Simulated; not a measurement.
# C4H8GaN: results and run times by method

C4H8GaN (SMILES C#C[CH2][Ga]([CH3])[NH2]) has 14 atoms, and is taken here as neutral and with spin multiplicity 3, which need not be its ground state. A run at the PBE0/def2-SVPD level (202 basis functions) finished in 1.9 min, on 2 threads of an AMD EPYC 7R43 (Zen 3). Every run below took under five minutes.

Neighbour distances include: Ga–N 1.81 Å, Ga–C 1.96 to 2.00 Å, C–C 1.22 to 1.44 Å, N–H 1.01 to 1.02 Å. Single point, run with an electronic-structure code. Settings: def2-SVPD (202 functions); unrestricted. PBE0 took 1.9 min on 2 threads of an AMD EPYC 7R43 (Zen 3). Result: energy −2135.71663 hartree.

Another geometry was used too. Neighbour distances include: Ga–N 1.82 Å, Ga–C 2.04 to 2.07 Å, C–C 1.20 to 1.44 Å, N–H 1.01 Å. Single point, computed with an electronic-structure code. Settings: def2-SVP (142 functions); unrestricted; no search from other starts. r²SCAN-D4 took 15 s on 2 threads of an AMD EPYC 7R43 (Zen 3). Result: energy −2136.08733 hartree.

The PBE0/def2-SVPD run was launched with `dft run input.yaml --threads 2 --pin off --max-ram 5220MiB --events-out events.jsonl --progress --plain --runs-dir runs`.

Each time is the wall time of a single run on a shared host, where other jobs can slow it. The times of the program are those of a development build of December 2026. Unless noted, its times include a search for a lower state from other starts. Results belong to these settings; their convergence is not shown here.
